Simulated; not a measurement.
NbBr4 at 3 levels of theory: results, times and hardware

NbBr4 has 5 atoms, and is taken here with a charge of +1 and with spin multiplicity 3, which need not be its ground state. A run at the PBE0-D4/def2-TZVP level (232 basis functions) needed 33 s, on 4 threads of an AMD EPYC 7B13 (Zen 3). Every run below took under a minute.

Neighbour distances: Nb–Br 2.43 Å. Single points, computed with an electronic-structure code. Settings: def2-TZVP (232 functions); unrestricted; no search from other starts; core potential. Each run used 4 threads of an AMD EPYC 7B13 (Zen 3).

Method   Energy (hartree)  Wall time  Notes
PBE-D4   −10351.97475      16 s       started from an earlier run
HF       −10345.91391      29 s       started from an earlier run
PBE0-D4  −10352.26958      33 s

No ratio to PBE-D4 is drawn for PBE0-D4, since the runs differ in settings.

The PBE0-D4 run was launched with:
    dft run in.yaml --threads 4 --pin off --events-out ev --progress --plain --max-ram 4787MiB

Times are wall-clock times, each measured once on a host shared with other jobs, which makes it rough. The program was a development build of December 2026, and later builds may differ in speed. The results hold for the settings shown, and need not be converged.
